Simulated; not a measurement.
# The cost of calculations on C2H6AlFO

C2H6AlFO (SMILES CO[CH2][AlH][F]) has 11 atoms, and is taken here as neutral and with spin multiplicity 1. A run at the CCSD(T)/def2-TZVPP level (250 basis functions) took 2.4 min, on 4 threads of an Arm Neoverse V1. Every run below took under five minutes.

Neighbour distances include: Al–F 1.65 Å, Al–C 1.98 Å, C–O 1.40 to 1.42 Å, Al–H 1.58 Å. Single points, computed with an electronic-structure code. Hardware for each run: 4 threads of an Arm Neoverse V1.

| Method | Basis | Energy (hartree) | Correlation energy (hartree) | HOMO–LUMO gap (eV) | Dipole (D) | Wall time | Notes |
| --- | --- | --- | --- | --- | --- | --- | --- |
| PBE-D4 | def2-TZVPP (250 functions) | −497.05942 | – | 3.80 | 1.47 | 2.3 s | also forces |
| r²SCAN-D4 | def2-TZVPP (250 functions) | −497.32392 | – | 4.37 | 1.45 | 4.4 s | also forces |
| B3LYP-D4 | def2-TZVPP (250 functions) | −497.52112 | – | 5.54 | 1.46 | 4.0 s | also forces |
| PBE0-D4 | def2-TZVPP (250 functions) | −497.09300 | – | 5.97 | – | 2.5 s |  |
| ωB97X-V | def2-TZVPP (250 functions) | −497.35679 | – | 10.25 | – | 7.0 s |  |
| B2PLYP | def2-TZVPP (250 functions) | −497.18690 | – | – | – | 4.5 s | 9 frozen orbitals |
| MP2 | def2-QZVPP (478 functions) | −496.61553 | −0.98755 | – | – | 21 s | 9 frozen orbitals |
| CCSD(T) | def2-TZVPP (250 functions) | −496.59071 | −0.98240 | – | – | 2.4 min | 9 frozen orbitals |

On like hardware and at like settings, r²SCAN-D4/def2-TZVPP took about 1.9 times as long as PBE-D4/def2-TZVPP, and B3LYP-D4/def2-TZVPP about 1.7 times. No ratio to PBE-D4/def2-TZVPP is drawn for the other higher levels, since the runs differ in settings.

The CCSD(T)/def2-TZVPP run was launched with `dft run in.yaml --threads 4 --pin off --events-out ev --progress --plain --max-ram 10444MiB`.

Each time is the wall time of a single run on a shared host, where other jobs can slow it. The times of the program are those of a development build of December 2026. Unless noted, its times include a search for a lower state from other starts. The results hold for the settings shown, and need not be converged.
